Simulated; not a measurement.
# The cost of calculations on C3HO

C3HO (SMILES C#CC#[O+]) has 5 atoms, and is taken here with a charge of +1 and with spin multiplicity 1. A geometry optimisation at the MP2/def2-TZVPP level (138 basis functions) took 15 s, on 2 threads of an AMD EPYC 7R43 (Zen 3). Every run below took under five minutes.

Neighbour distances at the start: C–O 1.12 Å, C–C 1.21 to 1.33 Å, C–H 1.08 Å. Geometry optimisations, computed with an electronic-structure code.
- PBE-D4 (def2-TZVPP, 138 functions): 6.2 s on 2 threads of an AMD EPYC 7R43 (Zen 3); energy −189.59367 hartree
- r²SCAN-D4 (def2-TZVPP, 138 functions): 10 s on 2 threads of an AMD EPYC 7R43 (Zen 3); energy −189.70296 hartree
- B3LYP-D4 (def2-TZVPP, 138 functions): 8.6 s on 2 threads of an AMD EPYC 7R43 (Zen 3); energy −189.81195 hartree
- B2PLYP (def2-TZVPP, 138 functions; 4 frozen orbitals): 27 s on 2 threads of an AMD EPYC 7R43 (Zen 3); energy −189.67011 hartree
- MP2 (def2-TZVPP, 138 functions; 4 frozen orbitals): 15 s on 2 threads of an AMD EPYC 7R43 (Zen 3); energy −189.39293 hartree, correlation energy −0.65904 hartree
- CCSD(T) (cc-pV(T+d)Z; 4 frozen orbitals): 3.4 min on 4 threads of an Arm Neoverse V1; energy −189.42256 hartree, correlation energy −0.69377 hartree

No ratio to PBE-D4/def2-TZVPP is drawn for the higher levels, because of different hardware or settings or possibly different numbers of steps.

The MP2/def2-TZVPP run was launched with `dft run input.yaml --threads 2 --pin off --max-ram 5120MiB --backend cpu --events-out ev --progress --plain --runs-dir out`.

Each time is the wall time of a single run on a host shared with other jobs, which makes it rough. The times of the program are those of a development build of December 2026. Unless noted, its times include a search for a lower state from other starts. The results hold for the settings shown, and need not be converged.
